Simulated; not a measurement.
# The cost of calculations on CH4BO

CH4BO (SMILES [BH3-]C=O) has 7 atoms, and is taken here with a charge of −1 and with spin multiplicity 1. A run at the CCSD(T)/def2-SVPD level (95 basis functions) needed 7.2 s, on 1 thread of an Intel Xeon Platinum 8259CL (Cascade Lake). Every run below took under ten seconds.

Neighbour distances: C–O 1.23 Å, B–C 1.60 Å, C–H 1.14 Å, B–H 1.24 to 1.25 Å. Single points, run with an electronic-structure code. Each one ran with 1 thread of an Intel Xeon Platinum 8259CL (Cascade Lake).
- MP2 (def2-TZVPPD, 182 functions; 3 frozen orbitals): 4.2 s; energy −140.32293 hartree, correlation energy −0.53802 hartree
- CCSD(T) (def2-SVPD, 95 functions; 3 frozen orbitals): 7.2 s; energy −140.12909 hartree, correlation energy −0.49989 hartree

No ratio is drawn from the two times, since the runs differ in settings.

Another geometry was used too. Neighbour distances: C–O 1.23 Å, B–C 1.60 Å, C–H 1.14 Å, B–H 1.21 to 1.22 Å. Single point, computed with an electronic-structure code. Settings: def2-SVPD (95 functions); no search from other starts. r²SCAN-D4 took 2.3 s on 1 thread of an Intel Xeon Platinum 8259CL (Cascade Lake). Result: energy −140.42042 hartree.

The CCSD(T)/def2-SVPD run was launched with `dft run input.yaml --threads 1 --pin off --max-ram 2610MiB --events-out events.jsonl --progress --plain --runs-dir runs`.

Each time is the wall time of a single run on a host shared with other jobs, which makes it rough. The times of the program are those of a development build of December 2026. Unless noted, its times include a search for a lower state from other starts. The results hold for the settings shown, and need not be converged.
